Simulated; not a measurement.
# C3H11NZr: results and run times by method

C3H11NZr (SMILES [CH3][Zr]([CH3])([CH3])[NH2]) has 16 atoms, and is taken here as neutral and with spin multiplicity 1. A run at the CCSD(T)/def2-SVP level (142 basis functions) finished in 29 s, on 4 threads of an AMD EPYC 7R43 (Zen 3).

Neighbour distances: Zr–N 2.03 Å, Zr–C 2.22 to 2.23 Å, N–H 1.01 Å, C–H 1.10 Å. Single points, computed with an electronic-structure code. Settings: core potential. Each run used 4 threads of an AMD EPYC 7R43 (Zen 3).

| Method | Basis | Energy (hartree) | Correlation energy (hartree) | HOMO–LUMO gap (eV) | Dipole (D) | Wall time | Notes |
| --- | --- | --- | --- | --- | --- | --- | --- |
| LDA | def2-TZVPP (334 functions) | −221.11121 | – | 3.89 | – | 2.1 s |  |
| BLYP-D4 | def2-TZVPP (334 functions) | −222.75042 | – | 3.99 | – | 4.0 s |  |
| B97M-V | def2-TZVPP (334 functions) | −222.85916 | – | 4.64 | – | 13 s |  |
| r²SCAN-D4 | def2-TZVPP (334 functions) | −222.77031 | – | 4.55 | 1.31 | 7.0 s | also forces |
| HSE06-D4 | def2-TZVPP (334 functions) | −222.61474 | – | 5.54 | – | 5.5 s |  |
| LC-ωPBE | def2-TZVPP (334 functions) | −222.75619 | – | 11.46 | – | 4.6 s |  |
| PBE0-D4 | def2-TZVPP (334 functions) | −222.62746 | – | 6.32 | – | 5.5 s |  |
| PBE-QIDH | def2-TZVPP (334 functions) | −222.53494 | – | – | – | 11 s | 4 frozen orbitals |
| MP2 | def2-TZVPP (334 functions) | −222.20919 | −1.12184 | – | – | 7.0 s | 4 frozen orbitals |
| RPA@PBE | def2-TZVPP (334 functions) | −222.85737 | −1.83604 | – | – | 12 s | 4 frozen orbitals |
| CCSD(T) | def2-SVP (142 functions) | −221.83313 | −0.96130 | – | – | 29 s | 4 frozen orbitals |

With matching settings and hardware, PBE-QIDH/def2-TZVPP took about 5.0 times as long as LDA/def2-TZVPP, MP2/def2-TZVPP about 3.3 times and RPA@PBE/def2-TZVPP about 5.5 times. No ratio to LDA/def2-TZVPP is drawn for r²SCAN-D4/def2-TZVPP or CCSD(T)/def2-SVP, since the runs differ in settings.

The CCSD(T)/def2-SVP run was launched with `dft run in.yaml --threads 4 --pin off --events-out ev --progress --plain --max-ram 11315MiB`.

Times are wall-clock times, each measured once on a host shared with other jobs, which makes it rough. The program was a development build of December 2026, and later builds may differ in speed. Unless noted, its times include a search for a lower state from other starts. Results belong to these settings; their convergence is not shown here.
